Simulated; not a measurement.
# How long does CCSDT(Q) take for N2H3?

N2H3 has 5 atoms, and is taken here as neutral and with spin multiplicity 4, which need not be its ground state. A run at the CCSDT(Q)/cc-pVDZ level (43 basis functions) needed 58 s, on 1 thread of an Intel Xeon Platinum 8259CL (Cascade Lake). Every run below took under a minute.

Neighbour distances: N–H 1.01 to 1.18 Å. No bond of normal length joins NH3 and N, which come within 1.45 Å. The geometry need not be a minimum. Single points, run with an electronic-structure code. Hardware for each run: 1 thread of an Intel Xeon Platinum 8259CL (Cascade Lake).

| Method | Basis | Energy (hartree) | Correlation energy (hartree) | Dipole (D) | Wall time | Notes |
| --- | --- | --- | --- | --- | --- | --- |
| BLYP | cc-pVDZ (43 functions) | −111.08389 | – | – | 1.4 s | unrestricted |
| PBE | cc-pVDZ (43 functions) | −110.98330 | – | – | 1.7 s | unrestricted |
| r²SCAN | cc-pVDZ (43 functions) | −111.06816 | – | 1.49 | 2.1 s | unrestricted; also forces |
| HF | cc-pVDZ (43 functions) | −110.53904 | – | – | 0.33 s | unrestricted |
| B3LYP | cc-pVDZ (43 functions) | −111.12315 | – | – | 1.7 s | unrestricted |
| HSE06 | cc-pVDZ (43 functions) | −110.98922 | – | – | 1.4 s | unrestricted |
| PBE0 | cc-pVDZ (43 functions) | −110.99473 | – | 1.48 | 1.4 s | unrestricted; also forces |
| B2PLYP | cc-pVDZ (43 functions) | −111.01246 | – | – | 1.5 s | 2 frozen orbitals; unrestricted |
| MP2 | STO-3G (13 functions) | −109.18237 | −0.05561 | – | 0.12 s | 2 frozen orbitals; restricted open-shell |
| RPA@PBE | cc-pVDZ (43 functions) | −110.99302 | −0.48505 | – | 2.4 s | 2 frozen orbitals; unrestricted |
| MRCISD+Q(5,5) | cc-pVDZ (43 functions) | −110.84502 | – | – | 1.7 s | frozen core; restricted open-shell |
| BCCD | cc-pVDZ (43 functions) | −110.84415 | −0.30511 | – | 2.2 s | no frozen orbitals; unrestricted |
| CCSD(T) | cc-pVDZ (43 functions) | −110.84678 | −0.30774 | – | 7.5 s | 2 frozen orbitals; unrestricted; also forces |
| CCSDT(Q) | cc-pVDZ (43 functions) | −110.84792 | −0.30888 | – | 58 s | 2 frozen orbitals; unrestricted |

No ratio to PBE/cc-pVDZ is drawn for the higher levels, because of different settings or searches for a lower state. CCSDT(Q)/cc-pVDZ lies 1.14 millihartree below CCSD(T)/cc-pVDZ.

The CCSDT(Q)/cc-pVDZ run was launched with `dft run in.yaml --threads 1 --pin off --events-out ev --progress --plain --max-ram 2393MiB`.

Times are wall-clock times, each measured once on a shared host, where other jobs can slow it. The program was a development build of December 2026, and later builds may differ in speed. Unless noted, its times include a search for a lower state from other starts. The results hold for the settings shown, and need not be converged.
